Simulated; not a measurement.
# B3N3H5OF at 3 levels of theory: results, times and hardware

B3N3H5OF (SMILES ON1BNBNB1F) has 13 atoms, and is taken here as neutral and with spin multiplicity 1. A run at the CCSD(T)/def2-SVP level (137 basis functions) needed 1.7 min, on 2 threads of an AMD EPYC (Zen 3). Every run below took under five minutes.

Neighbour distances include: N–O 1.39 Å, B–F 1.35 Å, B–N 1.42 to 1.43 Å, O–H 0.97 Å. Single points, run with an electronic-structure code. Each one ran with 2 threads of an AMD EPYC (Zen 3).

| Method | Basis | Energy (hartree) | Correlation energy (hartree) | Wall time | Notes |
| --- | --- | --- | --- | --- | --- |
| MP2 | def2-TZVPP (318 functions) | −416.41811 | −1.37548 | 29 s | 8 frozen orbitals |
| CCSD(T) | def2-SVP (137 functions) | −415.72740 | −1.17234 | 1.7 min | 8 frozen orbitals |

No ratio is drawn from the two times, since the runs differ in settings.

Another geometry was used too. Neighbour distances include: N–O 1.42 Å, B–F 1.35 Å, B–N 1.41 to 1.42 Å, O–H 0.97 Å. Single point, run with an electronic-structure code. Settings: def2-SVP (137 functions); no search from other starts. r²SCAN-D4 took 6.0 s on 2 threads of an AMD EPYC (Zen 3). Result: energy −416.60050 hartree, HOMO–LUMO gap 5.43 eV.

The CCSD(T)/def2-SVP run was launched with `dft run input.yaml --threads 2 --pin off --max-ram 5220MiB --events-out events.jsonl --progress --plain --runs-dir runs`.

Times are wall-clock times, each measured once on a host shared with other jobs, which makes it rough. The times of the program are those of a development build of December 2026. Unless noted, its times include a search for a lower state from other starts. Results belong to these settings; their convergence is not shown here.
